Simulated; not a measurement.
# GeF4: results and run times by method

The system is a crystal of composition GeF4. A run at the HSE06 level (5 atoms, 4×4×4 k mesh) took 56 s, on one NVIDIA H100 GPU and 2 threads of an AMD EPYC 7R13 (Zen 3). Every run below took under a minute.

Cell: 5 atoms, space group I-43m, edges of 4.564 Å, angles of 109.5°, 14.63 Å³ per atom. Single points with forces, stress and bands on a path, computed with an electronic-structure code. Settings: no spin polarisation.

| Method | Basis | k mesh | Gap (eV) | Pressure (GPa) | Largest force (eV/Å) | Wall time | Hardware | Notes |
| --- | --- | --- | --- | --- | --- | --- | --- | --- |
| PBE | PAW, 420 eV | 8×8×8 | 5.51 | 6.1 | 0.633 | 4.8 s | 2 threads, AMD EPYC 7R13 (Zen 3) |  |
| r²SCAN | PAW, 500 eV | 8×8×8 | 6.37 | 0.8 | 0.021 | 6.9 s | 2 threads, AMD EPYC 7R13 (Zen 3) | also fields on a grid |
| HSE06 | PAW, 420 eV | 4×4×4 | 7.94 | 1.3 | 0.191 | 56 s | 1 × NVIDIA H100 + 2 threads, AMD EPYC 7R13 (Zen 3) | also fields on a grid |
| PBE0 | PAW, 420 eV | 4×4×4 | 8.72 | 1.3 | 0.187 | 15 s | 1 × NVIDIA H100 + 2 threads, AMD EPYC 7R13 (Zen 3) | also fields on a grid |

No ratio to PBE is drawn for r²SCAN, HSE06 or PBE0, since the runs differ in hardware or settings.

Starting cell: 5 atoms, space group I-43m, edges of 4.750 Å, angles of 109.5°, 16.50 Å³ per atom. Relaxations of the atoms, run with an electronic-structure code. Settings: a 6×6×6 k mesh; no spin polarisation. Hardware for each run: 4 threads of an Arm Neoverse V1.

| Method | Basis | Gap (eV) | Wall time |
| --- | --- | --- | --- |
| PBEsol | PAW, 420 eV | 5.53 | 3.5 s |
| r²SCAN-D4 | PAW, 500 eV | 6.60 | 8.9 s |

No cost ratio is given, since the runs differ in settings.

The r²SCAN-D4 run was launched with `dft run input.yaml --threads 4 --pin off --max-ram 8192MiB --backend cpu --events-out ev --progress --plain --runs-dir out`.

Times are wall-clock times, each measured once on a host shared with other jobs, which makes it rough. Other jobs may have used the GPU too. The times of the program are those of a development build of December 2026. Gaps are read on the k mesh, which can miss the band edges. Results belong to these settings; their convergence is not shown here.
